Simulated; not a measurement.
# The cost of calculations on MgV2C4O12

The system is a crystal of composition MgV2C4O12. A run at the r²SCAN level (19 atoms, 6×6×6 k mesh) took 14 min, on 2 threads of an Intel Xeon Platinum 8259CL (Cascade Lake).

Cell: 19 atoms, space group C2, edges of 6.170, 6.170 and 5.873 Å, angles of 104.1°, 104.1° and 88.9°, 11.06 Å³ per atom. Single points with forces, stress, populations and field gradients, run with an electronic-structure code. Settings: a 6×6×6 k mesh; spin-polarised. Each one ran with 2 threads of an Intel Xeon Platinum 8259CL (Cascade Lake).

| Method | Basis | Gap (eV) | Pressure (GPa) | Largest force (eV/Å) | Net moment (μB) | Wall time |
| --- | --- | --- | --- | --- | --- | --- |
| PBE | PAW, 420 eV | 0.09 | −2.8 | 0.533 | 4.00 | 5.8 min |
| r²SCAN | PAW, 500 eV | 0.57 | −7.3 | 0.555 | 4.00 | 14 min |

No cost ratio is given, since the runs differ in settings. The forces show that the atoms are well away from equilibrium.

The r²SCAN run was launched with `dft run input.yaml --threads 2 --pin off --max-ram 5120MiB --backend cpu --events-out ev --progress --plain --runs-dir out`.

Each time is the wall time of a single run on a shared host, where other jobs can slow it. The program was a development build of December 2026, and later builds may differ in speed. With spin, its times can include a search for a lower state. Gaps are read on the k mesh, which can miss the band edges. The results hold for the settings shown, and need not be converged.
